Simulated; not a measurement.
# The cost of calculations on C2H3ClSn

C2H3ClSn (SMILES Cl[C]1=[CH][SnH2]1) has 7 atoms, and is taken here as neutral and with spin multiplicity 3, which need not be its ground state. A run at the LC-ωPBE/def2-SVPD level (123 basis functions) finished in 14 s, on 2 threads of an Intel Xeon 6975P-C (Granite Rapids). Every run below took under a minute.

Neighbour distances include: Sn–C 2.09 to 2.11 Å, C–Cl 1.71 Å, C–C 1.32 Å, Sn–H 1.70 Å. Single points with forces, computed with an electronic-structure code. Settings: unrestricted; core potential. Each run used 2 threads of an Intel Xeon 6975P-C (Granite Rapids).

| Method | Basis | Energy (hartree) | Dipole (D) | Wall time |
| --- | --- | --- | --- | --- |
| RPBE-D3(BJ)-ATM | def2-TZVP (167 functions) | −752.38632 | 1.67 | 6.0 s |
| LC-ωPBE | def2-SVPD (123 functions) | −751.90257 | 1.83 | 14 s |

No cost ratio is given, since the runs differ in settings.

The LC-ωPBE/def2-SVPD run was launched with `dft run in.yaml --threads 2 --pin off --events-out ev --progress --plain --max-ram 4352MiB`.

Each time is the wall time of a single run on a shared host, where other jobs can slow it. The times of the program are those of a development build of December 2026. Unless noted, its times include a search for a lower state from other starts. The results hold for the settings shown, and need not be converged.
